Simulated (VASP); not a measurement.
# What PBEsol and HSE06 cost for Ca3Mg7O10

The system is an interface cell of composition Ca3Mg7O10. A run at the HSE06 level (20 atoms, 4×4×1 k mesh) needed 37 min in VASP, on one NVIDIA H100 GPU and 4 MPI ranks on an AMD EPYC 7R13 (Zen 3).

Cell: 20 atoms, edges of 3.371, 3.371 and 21.049 Å, angles of 90°. Single points with forces and stress, run with VASP 6.6.1. Settings: plane waves to 520 eV with PAW (Ca_sv, Mg, O); no spin polarisation.

| Method | k mesh | Gap (eV) | Largest force (eV/Å) | Wall time | Hardware | Notes |
| --- | --- | --- | --- | --- | --- | --- |
| PBEsol | 6×6×1 | 3.09 | 0.054 | 3.9 min | 1 MPI rank, Intel Xeon Platinum 8375C (Ice Lake) |  |
| HSE06 | 4×4×1 | 4.67 | 0.182 | 37 min | 1 × NVIDIA H100 + 4 MPI ranks, AMD EPYC 7R13 (Zen 3) | PRECFOCK = Fast |

No cost ratio is given, since the runs differ in hardware and settings. The time of HSE06 includes a first step with PBE, which took 37 s. A busy host probably lengthened the run of HSE06.

Each step of the HSE06 run was launched with `mpirun -np 4 vasp_std > vasp.out`.

Times are wall-clock times, each measured once on a host shared with other jobs, which makes it rough. Other jobs may have used the GPU too. Gaps lie between the cell's highest filled and lowest empty level on the k mesh. The results hold for the settings shown, and need not be converged.
